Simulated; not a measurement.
# OsO2 at 8 levels of theory: results, times and hardware

OsO2 has 3 atoms, and is taken here as neutral and with spin multiplicity 3, which need not be its ground state. A run at the RPA@PBE/def2-TZVP level (102 basis functions) needed 3.7 s, on 4 threads of an AMD EPYC 7R43 (Zen 3), building on an earlier run.

Neighbour distances: Os–O 1.69 Å. Single points, computed with an electronic-structure code. Settings: def2-TZVP (102 functions); unrestricted; no search from other starts; core potential; started from an earlier run. Each run used 4 threads of an AMD EPYC 7R43 (Zen 3).

| Method | Energy (hartree) | Correlation energy (hartree) | Wall time | Notes |
| --- | --- | --- | --- | --- |
| PBE-D4 | −241.09147 | – | 2.3 s |  |
| B97M-V | −241.11145 | – | 5.5 s |  |
| r²SCAN-D4 | −241.15596 | – | 7.5 s |  |
| B3LYP-D4 | −241.19883 | – | 3.6 s |  |
| BHLYP-D4 | −240.91382 | – | 4.0 s |  |
| HSE06-D4 | −240.98661 | – | 4.2 s |  |
| MP2 | −240.45180 | −0.87739 | 7.5 s | 2 frozen orbitals |
| RPA@PBE | −240.80067 | −1.30388 | 3.7 s | 2 frozen orbitals |

No ratio to PBE-D4 is drawn for the higher levels, because of a start from an earlier run. ⟨S²⟩ of the unrestricted determinant reaches 2.68, against 2.00 for a pure spin state.

The RPA@PBE run was launched with `dft run in.yaml --threads 4 --pin off --events-out ev --progress --plain --max-ram 3916MiB`.

Times are wall-clock times, each measured once on a shared host, where other jobs can slow it. The program was a development build of December 2026, and later builds may differ in speed. The results hold for the settings shown, and need not be converged.
